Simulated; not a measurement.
# CHBS2: results and run times by method

CHBS2 (SMILES S=C1BS1) has 5 atoms, and is taken here as neutral and with spin multiplicity 1. A run at the CCSD(T)/def2-TZVPP level (160 basis functions) finished in 13 s, on 2 threads of an Arm Neoverse V1. Every run below took under a minute.

Neighbour distances: C–S 1.59 to 1.83 Å, B–S 1.76 Å, B–C 1.49 Å, B–H 1.18 Å. Single points, computed with an electronic-structure code. Each run used 2 threads of an Arm Neoverse V1.

| Method | Basis | Energy (hartree) | Correlation energy (hartree) | HOMO–LUMO gap (eV) | Dipole (D) | Wall time | Notes |
| --- | --- | --- | --- | --- | --- | --- | --- |
| LDA | def2-TZVPP (160 functions) | −856.59710 | – | 1.41 | – | 1.9 s |  |
| revPBE-D4 | def2-TZVPP (160 functions) | −859.82199 | – | 1.50 | – | 3.2 s |  |
| B97M-V | def2-TZVPP (160 functions) | −859.77288 | – | 1.84 | – | 7.5 s |  |
| r²SCAN-D4 | def2-TZVPP (160 functions) | −859.86979 | – | 1.74 | 1.70 | 4.2 s | also forces |
| BHLYP-D4 | def2-TZVPP (160 functions) | −859.91573 | – | 5.29 | – | 2.4 s |  |
| HSE06-D4 | def2-TZVPP (160 functions) | −859.58402 | – | 2.59 | – | 2.6 s |  |
| PBE0-D4 | def2-TZVPP (160 functions) | −859.60223 | – | 3.36 | – | 2.2 s |  |
| PBE-QIDH | def2-TZVPP (160 functions) | −859.40913 | – | – | – | 4.4 s | 12 frozen orbitals |
| MP2 | def2-QZVPP (284 functions) | −858.85982 | −0.63839 | – | – | 16 s | 12 frozen orbitals |
| RPA@PBE | def2-TZVPP (160 functions) | −859.12163 | −0.97200 | – | – | 5.5 s | 12 frozen orbitals |
| CCSD(T) | def2-TZVPP (160 functions) | −858.85467 | −0.65771 | – | – | 13 s | 12 frozen orbitals |

With matching settings and hardware, PBE-QIDH/def2-TZVPP took about 2.4 times as long as LDA/def2-TZVPP, RPA@PBE/def2-TZVPP about 3.0 times and CCSD(T)/def2-TZVPP about 6.8 times. No ratio to LDA/def2-TZVPP is drawn for r²SCAN-D4/def2-TZVPP or MP2/def2-QZVPP, since the runs differ in settings.

The CCSD(T)/def2-TZVPP run was launched with `dft run in.yaml --threads 2 --pin off --events-out ev --progress --plain --max-ram 4352MiB`.

Times are wall-clock times, each measured once on a shared host, where other jobs can slow it. The times of the program are those of a development build of December 2026. Unless noted, its times include a search for a lower state from other starts. The results hold for the settings shown, and need not be converged.
